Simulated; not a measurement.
Zn6H22Te6: results and run times by method

Zn6H22Te6 has 34 atoms, and is taken here as neutral and with spin multiplicity 3, which need not be its ground state. A run at the PBE0-D4/def2-TZVP level (720 basis functions) finished in 15 s, on one NVIDIA H100 GPU and 2 threads of an AMD EPYC 7R13 (Zen 3). Every run below took under a minute.

Neighbour distances include: Zn–Te 2.59 to 3.10 Å, Zn–Zn 2.78 to 2.88 Å, Te–H 1.68 to 2.09 Å, Zn–H 1.55 to 1.78 Å. No bond of normal length joins Zn6H18Te6, H2 and H2, which come within 2.25 Å. Single points, run with an electronic-structure code. Settings: def2-TZVP (720 functions); unrestricted; no search from other starts; density fitting; core potential. Each one ran with one NVIDIA H100 GPU and 2 threads of an AMD EPYC 7R13 (Zen 3).

Method   Energy (hartree)  Wall time  Notes
PBE-D4   −12295.93779      14 s       started from an earlier run
PBE0-D4  −12296.15243      15 s

No ratio is drawn from the two times, since the runs differ in settings.

The PBE0-D4 run was launched with:
    dft run in.yaml --threads 2 --pin off --events-out ev --progress --plain --max-ram 32768MiB --backend cuda --devices 0, --max-vram 18GiB

Times are wall-clock times, each measured once on a host shared with other jobs, which makes it rough. Other jobs may have used the GPU too. The times of the program are those of a development build of December 2026. The results hold for the settings shown, and need not be converged.
